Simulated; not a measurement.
# Timings for CH2Si2: r²SCAN, CCSD(T) and more

CH2Si2 (SMILES [CH2][Si]#[Si-]) has 5 atoms, and is taken here with a charge of −1 and with spin multiplicity 2. A run at the CCSD(T)/def2-SVPD level (84 basis functions) needed 15 s, on 1 thread of an Arm Neoverse V2. Every run below took under a minute.

Neighbour distances: Si–Si 2.15 Å, Si–C 1.76 Å, C–H 1.10 Å. Single points, run with an electronic-structure code. Settings: unrestricted. Each one ran with 1 thread of an Arm Neoverse V2.

| Method | Basis | Energy (hartree) | Correlation energy (hartree) | Wall time | Notes |
| --- | --- | --- | --- | --- | --- |
| MP2 | def2-TZVPPD (167 functions) | −617.19049 | −0.36254 | 41 s | 11 frozen orbitals |
| CCSD(T) | def2-SVPD (84 functions) | −616.96195 | −0.37612 | 15 s | 11 frozen orbitals |

No ratio is drawn from the two times, since the runs differ in settings. ⟨S²⟩ of the unrestricted determinant reaches 1.39, against 0.75 for a pure spin state. The T1 diagnostic reaches 0.066, so coupled cluster is less dependable here than usual.

Another geometry was used too. Neighbour distances: Si–Si 2.10 Å, Si–C 1.78 Å, C–H 1.10 Å. Single point, computed with an electronic-structure code. Settings: def2-SVPD (84 functions); unrestricted; no search from other starts. r²SCAN-D4 took 3.6 s on 1 thread of an Arm Neoverse V2. Result: energy −617.93572 hartree.

The CCSD(T)/def2-SVPD run was launched with `dft run input.yaml --threads 1 --pin off --max-ram 2610MiB --events-out events.jsonl --progress --plain --runs-dir runs`.

Each time is the wall time of a single run on a shared host, where other jobs can slow it. The times of the program are those of a development build of December 2026. Unless noted, its times include a search for a lower state from other starts. Results belong to these settings; their convergence is not shown here.
